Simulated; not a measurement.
# Timings for CHClFSn: HF and r²SCAN

CHClFSn has 5 atoms, and is taken here as neutral and with spin multiplicity 2. A run at the r²SCAN-D4/def2-SVP level (77 basis functions) took 2.3 s, on 1 thread of an Intel Xeon 6975P-C (Granite Rapids). Every run below took under ten seconds.

Neighbour distances include: Sn–Cl 2.77 Å, Sn–F 2.08 Å, Sn–C 2.26 Å, C–Cl 1.74 Å. Single points, computed with an electronic-structure code. Settings: unrestricted. Hardware for each run: 1 thread of an Intel Xeon 6975P-C (Granite Rapids).

| Method | Basis | Energy (hartree) | Wall time | Notes |
| --- | --- | --- | --- | --- |
| r²SCAN-D4 | def2-SVP (77 functions) | −812.73659 | 2.3 s | no search from other starts; core potential |
| HF | STO-3G (47 functions) | −6553.79813 | 2.4 s |  |

No ratio is drawn from the two times, since the runs differ in settings.

The r²SCAN-D4/def2-SVP run was launched with `dft run input.yaml --threads 1 --pin off --max-ram 2610MiB --events-out events.jsonl --progress --plain --runs-dir runs`.

Times are wall-clock times, each measured once on a shared host, where other jobs can slow it. The program was a development build of December 2026, and later builds may differ in speed. Unless noted, its times include a search for a lower state from other starts. Results belong to these settings; their convergence is not shown here.
